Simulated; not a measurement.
# What PBE and r²SCAN cost for Cd7ZnTe8

The system is a periodic cell of composition Cd7ZnTe8. A relaxation of cell and atoms at the r²SCAN level (16 atoms, 4×4×4 k mesh) finished in 5.7 min, on 8 threads of an Intel Xeon 6975P-C (Granite Rapids).

Starting cell: 16 atoms, space group P1, edges of 7.880, 7.880 and 9.099 Å, angles of 90°, 106.8° and 99.6°, 33.29 Å³ per atom. Relaxations of cell and atoms, computed with an electronic-structure code. Further output: fields on a grid. Settings: a 4×4×4 k mesh; no spin polarisation.

| Method | Basis | Relaxed volume (Å³/atom) | Gap (eV) | Wall time | Hardware |
| --- | --- | --- | --- | --- | --- |
| PBE | PAW (an earlier set), 420 eV | 35.33 | 0.61 | 2.5 min | 8 threads, AMD EPYC 9R45 (Zen 5) |
| PBEsol | PAW (an earlier set), 420 eV | 33.31 | 0.68 | 2.5 min | 8 threads, AMD EPYC 9R45 (Zen 5) |
| r²SCAN | PAW (an earlier set), 500 eV | 34.35 | 1.20 | 5.7 min | 8 threads, Intel Xeon 6975P-C (Granite Rapids) |

No ratio to PBE is drawn for r²SCAN, since the runs differ in hardware and settings.

The r²SCAN run was launched with `dft run input.yaml --threads 8 --pin off --max-ram 22528MiB --backend cpu --events-out ev --progress --plain --runs-dir out`.

Each time is the wall time of a single run on a host shared with other jobs, which makes it rough. The times of the program are those of a development build of December 2026. Gaps are read on the k mesh, which can miss the band edges. Results belong to these settings; their convergence is not shown here.
